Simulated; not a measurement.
# Ga2O: results and run times by method

The system is a crystal of composition Ga2O. A run at the r²SCAN level (6 atoms, 10×10×4 k mesh) finished in 12 s, on 1 thread of an AMD EPYC 9R45 (Zen 5).

Cell: 6 atoms, space group P4_2/nmc, edges of 3.124, 3.124 and 9.127 Å, angles of 90°, 14.85 Å³ per atom. Single points with forces and stress, run with an electronic-structure code. Settings: a 10×10×4 k mesh; no spin polarisation. Each one ran with 1 thread of an AMD EPYC 9R45 (Zen 5).

| Method | Basis | Gap (eV) | Pressure (GPa) | Largest force (eV/Å) | Wall time | Notes |
| --- | --- | --- | --- | --- | --- | --- |
| PBE | PAW, 420 eV | none | 0.0 | 0.002 | 59 s | also bands on a path, DOS, Bader charges, populations and fields on a grid |
| r²SCAN | PAW, 500 eV | none | −5.5 | 0.121 | 12 s |  |

No ratio is drawn from the two times, since the runs differ in settings.

The r²SCAN run was launched with `dft run input.yaml --threads 1 --pin off --max-ram 2560MiB --backend cpu --events-out ev --progress --plain --runs-dir out`.

Times are wall-clock times, each measured once on a shared host, where other jobs can slow it. The times of the program are those of a development build of December 2026. Results belong to these settings; their convergence is not shown here.
